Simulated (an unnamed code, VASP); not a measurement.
# V2SiS3: results and run times by method

The system is a crystal of composition V2SiS3. A run at the r²SCAN level (6 atoms, 8×8×8 k mesh) finished in 6.2 min in the unnamed code, on 1 thread of an Intel Xeon at 2.5 GHz (Skylake/Cascade Lake).

Starting cell: 6 atoms, space group Cmmm, edges of 6.129, 6.129 and 3.656 Å, angles of 90°, 90° and 131.8°, 17.07 Å³ per atom. Relaxation of cell and atoms, computed with VASP 6.6.1. Further output: populations. Settings: plane waves to 500 eV with PAW (S, Si, V_sv); an 8×8×8 k mesh; spin-polarised; PBE. Result: relaxed volume 17.09 Å³/atom, no gap, net moment 4.76 μB.

Another cell: 6 atoms, space group Cmmm, edges of 6.163, 6.163 and 3.626 Å, angles of 90°, 90° and 131.9°, 17.09 Å³ per atom. Single point with forces, stress and populations, computed with the unnamed code. Settings: plane waves to 500 eV with PAW; an 8×8×8 k mesh; spin-polarised. r²SCAN took 6.2 min on 1 thread of an Intel Xeon at 2.5 GHz (Skylake/Cascade Lake). Result: no gap, pressure 2.0 GPa, largest force 0.033 eV/Å, net moment 5.19 μB.

The r²SCAN run was launched with `dft run input.yaml --threads 1 --pin off --max-ram 2560MiB --backend cpu --events-out ev --progress --plain --runs-dir out`.

Each time is the wall time of a single run on a shared host, where other jobs can slow it. The times of the unnamed code are those of a development build of December 2026. With spin, its times can include a search for a lower state. Some runs may not have reached the lowest state. The results hold for the settings shown, and need not be converged.
